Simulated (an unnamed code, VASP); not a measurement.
B17P15 at 4 levels of theory: results, times and hardware

The system is a supercell of composition B17P15 with a charge of +1 per cell. A run at the HSE06 level (32 atoms, 1×1×1 shifted k mesh) needed 15 min in VASP, with 1 MPI rank on a virtual AMD Turin.

Cell: 32 atoms, edges of 7.878 Å, angles of 109.5°, 11.76 Å³ per atom. Single points with forces, stress and populations, computed with VASP 6.6.1. Settings: plane waves to 420 eV with PAW (B, P); spin-polarised; total moment held.

Method  k mesh         Largest force (eV/Å)  Net moment (μB)  Wall time  Hardware                                                 Notes
PBE     1×1×1          0.656                 1.00             2.6 min    1 MPI rank, Intel Xeon Platinum 8481C (Sapphire Rapids)
HSE06   1×1×1 shifted  0.346                 1.00             15 min     1 MPI rank, virtual AMD Turin                            PRECFOCK = Fast; also field gradients

No cost ratio is given, since the runs differ in hardware and settings. The time of HSE06 includes a first step with PBE, which took 3.9 min. A busy host probably lengthened the run of HSE06.

The cell is the same as above. Single points with forces, run with the unnamed code. Settings: a 1×1×1 shifted k mesh; spin-polarised; total moment held. Hardware for each run: 8 threads of an Intel Xeon Platinum 8259CL (Cascade Lake).

Method  Basis                         Gap (eV)  Largest force (eV/Å)  Net moment (μB)
LDA     PAW (an earlier set), 420 eV  0.21      0.039                 1.00
r²SCAN  PAW (an earlier set), 500 eV  0.47      0.154                 1.00

Each step of the HSE06 run was launched with:
    mpirun -np 1 vasp_std > vasp.out

Times are wall-clock times, each measured once on a shared host, where other jobs can slow it. Gaps lie between the cell's highest filled and lowest empty level on the k mesh. The 1×1×1 mesh is coarse, and a denser one would cost more. The results hold for the settings shown, and need not be converged.
